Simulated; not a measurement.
# Timings for Li4Si: PBEsol and B3LYP

Li4Si has 5 atoms, and is taken here as neutral and with spin multiplicity 3, which need not be its ground state. A geometry optimisation at the B3LYP-D4/def2-TZVP level (93 basis functions) finished in 28 s, on 4 threads of an Arm Neoverse V1. Every run below took under a minute.

Neighbour distances at the start: Li–Si 2.36 to 2.43 Å, Li–Li 3.13 to 3.14 Å. Geometry optimisation, run with an electronic-structure code. Settings: def2-TZVP (93 functions); unrestricted; no search from other starts. B3LYP-D4 took 28 s on 4 threads of an Arm Neoverse V1. Result: energy −319.58277 hartree, dipole 1.72 D.

The geometry is the same as at the start above. Single point, run with an electronic-structure code. Settings: def2-mTZVPP (71 functions); unrestricted. PBEsol took 6.0 s on 4 threads of an Arm Neoverse V1. Result: energy −318.51197 hartree.

The B3LYP-D4/def2-TZVP run was launched with `dft run in.yaml --threads 4 --pin off --events-out ev --progress --plain --max-ram 3916MiB`.

Each time is the wall time of a single run on a host shared with other jobs, which makes it rough. The times of the program are those of a development build of December 2026. Unless noted, its times include a search for a lower state from other starts. Results belong to these settings; their convergence is not shown here.
